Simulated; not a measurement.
# What B97 and BHLYP cost for C2Cl2O2

C2Cl2O2 has 6 atoms, and is taken here with a charge of −1 and with spin multiplicity 2. A run at the BHLYP/ANO-RCC-VTZP level (188 basis functions) finished in 66 s, on 4 threads of an Arm Neoverse V1.

Neighbour distances: C–Cl 1.74 Å, C–O 1.18 Å, C–C 1.55 Å. Single point, computed with an electronic-structure code. Settings: ANO-RCC-VTZP (188 functions); unrestricted. BHLYP took 66 s on 4 threads of an Arm Neoverse V1. Result: energy −1150.08922 hartree.

Another geometry was used too. Neighbour distances: C–Cl 1.75 to 1.77 Å, C–O 1.14 to 1.19 Å, C–C 1.55 Å. The geometry need not be a minimum. Single point with forces, computed with an electronic-structure code. Settings: cc-pVDZ (92 functions); unrestricted. B97 took 19 s on 4 threads of an Arm Neoverse V1. Result: energy −1146.91288 hartree.

The BHLYP/ANO-RCC-VTZP run was launched with `dft run in.yaml --threads 4 --pin off --events-out ev --progress --plain --max-ram 10444MiB`.

Each time is the wall time of a single run on a host shared with other jobs, which makes it rough. The times of the program are those of a development build of December 2026. Unless noted, its times include a search for a lower state from other starts. Results belong to these settings; their convergence is not shown here.
